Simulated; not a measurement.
# How long does r²SCAN take for C4H4Ca?

C4H4Ca (SMILES C=[C]1[Ca][C]1=C) has 9 atoms, and is taken here as neutral and with spin multiplicity 1. A run at the r²SCAN-D4/def2-SVP level (100 basis functions) finished in 5.1 s, on 2 threads of an Intel Xeon at 2.5 GHz (Skylake/Cascade Lake). Every run below took under ten seconds.

Neighbour distances: Ca–C 2.63 Å, C–C 1.26 to 1.34 Å, C–H 1.08 Å. Single points, run with an electronic-structure code. Each one ran with 2 threads of an Intel Xeon at 2.5 GHz (Skylake/Cascade Lake).

| Method | Basis | Energy (hartree) | HOMO–LUMO gap (eV) | Wall time | Notes |
| --- | --- | --- | --- | --- | --- |
| r²SCAN-D4 | def2-SVP (100 functions) | −831.93514 | 0.05 | 5.1 s | no search from other starts |
| HF | STO-3G (37 functions) | −821.72034 | – | 0.62 s |  |

No ratio is drawn from the two times, since the runs differ in settings.

The r²SCAN-D4/def2-SVP run was launched with `dft run input.yaml --threads 2 --pin off --max-ram 4350MiB --events-out events.jsonl --progress --plain --runs-dir runs`.

Times are wall-clock times, each measured once on a shared host, where other jobs can slow it. The program was a development build of December 2026, and later builds may differ in speed. Unless noted, its times include a search for a lower state from other starts. Results belong to these settings; their convergence is not shown here.
